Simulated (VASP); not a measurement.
# The cost of calculations on Tb

The system is a crystal of composition Tb. A relaxation of cell and atoms at the r²SCAN-D3(BJ) level (1 atom, 9×9×9 k mesh) finished in 30 min in VASP, with 1 MPI rank on a virtual AMD Turin.

Starting cell: 1 atom, space group Fm-3m, edges of 3.564 Å, angles of 60°, 32.00 Å³ per atom. Relaxations of cell and atoms, computed with VASP 6.6.1. Further output: populations. Settings: plane waves to 600 eV with PAW (Tb); a 9×9×9 k mesh; spin-polarised.

| Method | Relaxed volume (Å³/atom) | Gap (eV) | Net moment (μB) | Wall time | Hardware |
| --- | --- | --- | --- | --- | --- |
| LDA | 26.54 | none | 5.84 | 5.0 min | 1 MPI rank, AMD EPYC (Zen 5) |
| PBEsol-D3(BJ) | 26.41 | none | 5.88 | 11 min | 1 MPI rank, AMD EPYC (Zen 5) |
| r²SCAN-D3(BJ) | 32.45 | none | 6.83 | 30 min | 1 MPI rank, virtual AMD Turin |

No ratio to LDA is drawn for r²SCAN-D3(BJ), since the runs differ in hardware and settings. The time of r²SCAN-D3(BJ) includes a first step with PBE, which took 3.3 min. A busy host probably lengthened the run of r²SCAN-D3(BJ).

Each step of the r²SCAN-D3(BJ) run was launched with `mpirun -np 1 vasp_std > vasp.out`.

Each time is the wall time of a single run on a shared host, where other jobs can slow it. Some runs may not have reached the lowest state. The results hold for the settings shown, and need not be converged.
